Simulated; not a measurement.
# Timings for In10As11H28: PBE, B3LYP and more

In10As11H28 has 49 atoms, and is taken here as neutral and with spin multiplicity 2. A run at the B3LYP-D4/def2-TZVP level (1196 basis functions) needed 34 s, on one NVIDIA H100 GPU and 11 threads of an AMD EPYC 7R13 (Zen 3), building on an earlier run. Every run below took under a minute.

Neighbour distances: In–As 2.64 to 2.82 Å, In–H 1.73 to 1.74 Å, As–H 1.53 Å. Single points, computed with an electronic-structure code. Settings: def2-TZVP (1196 functions); unrestricted; no search from other starts; density fitting; core potential. Each one ran with one NVIDIA H100 GPU and 11 threads of an AMD EPYC 7R13 (Zen 3).
- PBE-D4 (started from an earlier run): 13 s; energy −26509.62772 hartree
- B3LYP-D4 (started from an earlier run): 34 s; energy −26514.55059 hartree
- PBE0-D4: 41 s; energy −26510.36343 hartree

No ratio to PBE-D4 is drawn for B3LYP-D4 or PBE0-D4, because of different settings or a start from an earlier run.

The B3LYP-D4 run was launched with `dft run in.yaml --threads 11 --pin off --events-out ev --progress --plain --max-ram 120832MiB --backend cuda --devices 0, --max-vram 75GiB`.

Each time is the wall time of a single run on a shared host, where other jobs can slow it. The program was a development build of December 2026, and later builds may differ in speed. Results belong to these settings; their convergence is not shown here.
